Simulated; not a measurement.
How long does CCSD(T) take for CH7FGe?

CH7FGe has 10 atoms, and is taken here as neutral and with spin multiplicity 1. A run at the CCSD(T)/def2-TZVPP level (208 basis functions) finished in 1.7 min, on 4 threads of an Intel Xeon at 2.5 GHz. Every run below took under five minutes.

Neighbour distances: Ge–F 2.08 Å, Ge–C 1.93 Å, Ge–H 1.53 to 1.86 Å, C–H 1.09 Å. No bond of normal length joins CH6FGe and H, which come within 0.94 Å. The geometry comes from a search for a transition state. Single points, run with an electronic-structure code. Hardware for each run: 4 threads of an Intel Xeon at 2.5 GHz.

Method     Basis                       Energy (hartree)  Correlation energy (hartree)  HOMO–LUMO gap (eV)  Wall time  Notes
BLYP-D4    def2-TZVPP (208 functions)  −2219.18638       –                             –                   3.5 s
PBE-D4     def2-TZVPP (208 functions)  −2218.69165       –                             –                   3.7 s
B97M-V     def2-TZVPP (208 functions)  −2218.73807       –                             –                   11 s
r²SCAN-D4  def2-TZVPP (208 functions)  −2219.08566       –                             –                   6.0 s
HF         STO-3G (35 functions)       −2191.09754       –                             –                   0.45 s
B3LYP-D4   def2-TZVPP (208 functions)  −2219.22653       –                             –                   4.5 s
PBE0-D4    def2-TZVPP (208 functions)  −2218.75191       –                             7.66                4.8 s
ωB97M-V    def2-TZVPP (208 functions)  −2218.97198       –                             –                   11 s
B2PLYP     def2-TZVPP (208 functions)  −2218.69111       –                             –                   9.0 s      11 frozen orbitals
MP2        def2-QZVPP (413 functions)  −2217.81822       −1.04874                      –                   35 s       11 frozen orbitals
RPA@PBE    def2-TZVPP (208 functions)  −2217.87219       −1.21203                      –                   7.5 s      11 frozen orbitals
CCSD(T)    def2-TZVPP (208 functions)  −2217.52038       −0.80023                      –                   1.7 min    11 frozen orbitals

At the same numerical settings on the same kind of machine, B2PLYP/def2-TZVPP took about 2.4 times as long as PBE-D4/def2-TZVPP, RPA@PBE/def2-TZVPP about 2.0 times and CCSD(T)/def2-TZVPP about 27 times. No ratio to PBE-D4/def2-TZVPP is drawn for MP2/def2-QZVPP, since the runs differ in settings.

The CCSD(T)/def2-TZVPP run was launched with:
    dft run in.yaml --threads 4 --pin off --events-out ev --progress --plain --max-ram 9574MiB

Each time is the wall time of a single run on a host shared with other jobs, which makes it rough. The times of the program are those of a development build of December 2026. Unless noted, its times include a search for a lower state from other starts. Results belong to these settings; their convergence is not shown here.
